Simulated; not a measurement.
# The cost of calculations on Cs3H3

Cs3H3 has 6 atoms, and is taken here with a charge of +1 and with spin multiplicity 2. A run at the CCSD(T)/def2-TZVPP level (150 basis functions) needed 2.7 min, on 4 threads of an Arm Neoverse N1, building on an earlier run. Every run below took under five minutes.

Neighbour distances: Cs–Cs 4.61 to 5.42 Å, Cs–H 2.79 to 3.17 Å, H–H 0.76 Å. Single points, run with an electronic-structure code. Settings: unrestricted; no search from other starts; core potential; started from an earlier run. Each run used 4 threads of an Arm Neoverse N1.

| Method | Basis | Energy (hartree) | Correlation energy (hartree) | Wall time | Notes |
| --- | --- | --- | --- | --- | --- |
| PBE-D4 | def2-TZVP (105 functions) | −62.10486 | – | 5.5 s | also forces |
| r²SCAN-D4 | def2-TZVP (105 functions) | −62.11860 | – | 11 s |  |
| HSE06-D4 | def2-TZVP (105 functions) | −62.08191 | – | 6.5 s |  |
| PBE0-D4 | def2-TZVP (105 functions) | −62.08661 | – | 5.5 s |  |
| ωB97X-V | def2-TZVP (105 functions) | −62.05057 | – | 52 s |  |
| CCSD(T) | def2-TZVPP (150 functions) | −61.70252 | −0.54204 | 2.7 min | no frozen orbitals |

No ratio to PBE-D4/def2-TZVP is drawn for the higher levels, since the runs differ in settings.

The CCSD(T)/def2-TZVPP run was launched with `dft run in.yaml --threads 4 --pin off --events-out ev --progress --plain --max-ram 3916MiB`.

Times are wall-clock times, each measured once on a shared host, where other jobs can slow it. The program was a development build of December 2026, and later builds may differ in speed. The results hold for the settings shown, and need not be converged.
